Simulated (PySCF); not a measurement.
# The cost of calculations on C7H14Ge

C7H14Ge (SMILES C1CC(C2[CH2][GeH2][CH2]2)C1) has 22 atoms, and is taken here as neutral and with spin multiplicity 1. An NMR calculation at the PBE0/pcSseg-1 level (230 basis functions) needed 2.1 min in PySCF, on 1 thread of an Intel Xeon at 2.5 GHz. Every run below took under five minutes.

Neighbour distances: Ge–C 1.97 Å, C–C 1.52 to 1.55 Å, Ge–H 1.54 Å, C–H 1.10 to 1.11 Å. NMR calculations, computed with PySCF 2.14.0 (with in-house routines). Settings: pcSseg-1 (230 functions); density fitting. Hardware for each run: 1 thread of an Intel Xeon at 2.5 GHz.
- KT3: 2.7 min; mean C shielding 151.0 ppm, mean H shielding 29.14 ppm, HOMO–LUMO gap 6.22 eV
- PBE0 (continuum solvent, dimethylsulfoxide): 2.1 min; mean C shielding 156.5 ppm, mean H shielding 29.14 ppm, HOMO–LUMO gap 8.18 eV

No cost ratio is given, since the runs differ in settings.

Each time is the wall time of a single run on a host shared with other jobs, which makes it rough. The results hold for the settings shown, and need not be converged.
